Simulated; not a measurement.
# ScBr3: results and run times by method

ScBr3 has 4 atoms, and is taken here as neutral and with spin multiplicity 1. A run at the CCSD(T)/def2-SVP level (127 basis functions) needed 26 s, on 4 threads of an AMD EPYC 7R43 (Zen 3), building on an earlier run.

Neighbour distances: Sc–Br 2.41 Å. Single points, computed with an electronic-structure code. Settings: no search from other starts. Each one ran with 4 threads of an AMD EPYC 7R43 (Zen 3).

| Method | Basis | Energy (hartree) | Correlation energy (hartree) | HOMO–LUMO gap (eV) | Dipole (D) | Wall time | Notes |
| --- | --- | --- | --- | --- | --- | --- | --- |
| LDA | def2-TZVP (189 functions) | −8470.81725 | – | 3.06 | – | 2.1 s | started from an earlier run |
| PBE-D4 | def2-TZVP (189 functions) | −8482.04822 | – | 3.15 | – | 3.1 s | started from an earlier run |
| B97M-V | def2-TZVP (189 functions) | −8481.84420 | – | 3.57 | – | 13 s | started from an earlier run |
| r²SCAN-D4 | def2-TZVP (189 functions) | −8483.35390 | – | 3.62 | 0.01 | 8.0 s | started from an earlier run; also forces |
| HF | 6-31G (108 functions) | −8476.13390 | – | 10.97 | – | 2.5 s |  |
| PBE0-D4 | def2-TZVP (189 functions) | −8482.34519 | – | 5.29 | – | 7.5 s | started from an earlier run |
| r²SCAN0-D4 | def2-TZVP (189 functions) | −8483.33373 | – | 5.60 | – | 12 s | started from an earlier run |
| ωB97X-V | def2-TZVP (189 functions) | −8482.60381 | – | 9.53 | – | 16 s | started from an earlier run |
| B2PLYP | def2-TZVP (189 functions) | −8482.11296 | – | – | – | 12 s | 32 frozen orbitals; started from an earlier run |
| MP2 | def2-TZVP (189 functions) | −8478.37817 | −1.08944 | – | – | 7.0 s | 32 frozen orbitals; started from an earlier run |
| RPA@PBE | def2-TZVP (189 functions) | −8478.83288 | −1.63752 | – | – | 6.5 s | 32 frozen orbitals; started from an earlier run |
| CCSD(T) | def2-SVP (127 functions) | −8477.17304 | −0.93186 | – | – | 26 s | 32 frozen orbitals; started from an earlier run |

No ratio to PBE-D4/def2-TZVP is drawn for the higher levels, because of different settings or a start from an earlier run.

The CCSD(T)/def2-SVP run was launched with `dft run in.yaml --threads 4 --pin off --events-out ev --progress --plain --max-ram 3916MiB`.

Each time is the wall time of a single run on a shared host, where other jobs can slow it. The times of the program are those of a development build of December 2026. Results belong to these settings; their convergence is not shown here.
